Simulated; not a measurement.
# The cost of calculations on C2H10B2Si

C2H10B2Si (SMILES BC[SiH2]CB) has 15 atoms, and is taken here as neutral and with spin multiplicity 1. A run at the CCSD(T)/def2-SVP level (124 basis functions) needed 23 s, on 2 threads of an Intel Xeon at 2.5 GHz (Skylake/Cascade Lake).

Neighbour distances include: Si–C 1.90 Å, B–C 1.54 Å, Si–H 1.49 Å, C–H 1.10 Å. Single points, computed with an electronic-structure code. Hardware for each run: 2 threads of an Intel Xeon at 2.5 GHz (Skylake/Cascade Lake).

| Method | Basis | Energy (hartree) | Correlation energy (hartree) | Wall time | Notes |
| --- | --- | --- | --- | --- | --- |
| MP2 | def2-TZVPP (306 functions) | −420.58291 | −0.68374 | 18 s | 9 frozen orbitals |
| CCSD(T) | def2-SVP (124 functions) | −420.30649 | −0.65180 | 23 s | 9 frozen orbitals |

No cost ratio is given, since the runs differ in settings.

Another geometry was used too. Neighbour distances include: Si–C 1.92 Å, B–C 1.55 Å, Si–H 1.47 to 1.48 Å, C–H 1.09 Å. Single point, run with an electronic-structure code. Settings: def2-SVP (124 functions); no search from other starts. r²SCAN-D4 took 4.2 s on 2 threads of an Intel Xeon at 2.5 GHz (Skylake/Cascade Lake). Result: energy −421.07934 hartree.

The CCSD(T)/def2-SVP run was launched with `dft run input.yaml --threads 2 --pin off --max-ram 4350MiB --events-out events.jsonl --progress --plain --runs-dir runs`.

Times are wall-clock times, each measured once on a shared host, where other jobs can slow it. The program was a development build of December 2026, and later builds may differ in speed. Unless noted, its times include a search for a lower state from other starts. The results hold for the settings shown, and need not be converged.
